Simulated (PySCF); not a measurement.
# The cost of calculations on C7H16OS

C7H16OS (SMILES CCC(C)OCCSC) has 25 atoms, and is taken here as neutral and with spin multiplicity 1. A run at the PBE0/def2-SVP level (210 basis functions) needed 27 s in PySCF, on 1 thread of an Intel Xeon Platinum 8259CL (Cascade Lake). Every run below took under five minutes.

Neighbour distances: C–S 1.81 to 1.82 Å, C–O 1.41 to 1.42 Å, C–C 1.52 to 1.53 Å, C–H 1.08 to 1.10 Å. NMR calculation, computed with PySCF 2.14.0 (with in-house routines). Settings: 6-31G* (162 functions); density fitting. ωB97X-D took 81 s on 1 thread of an Intel Xeon Platinum 8259CL (Cascade Lake). Result: mean C shielding 158.1 ppm, mean H shielding 30.45 ppm, HOMO–LUMO gap 11.31 eV.

The geometry is the same as above. Single point, computed with PySCF 2.14.0 (with in-house routines). Settings: def2-SVP (210 functions); density fitting. PBE0 took 27 s on 1 thread of an Intel Xeon Platinum 8259CL (Cascade Lake). Result: energy −748.84619 hartree, HOMO–LUMO gap 7.65 eV, dipole 2.23 D.

Times are wall-clock times, each measured once on a host shared with other jobs, which makes it rough. The results hold for the settings shown, and need not be converged.
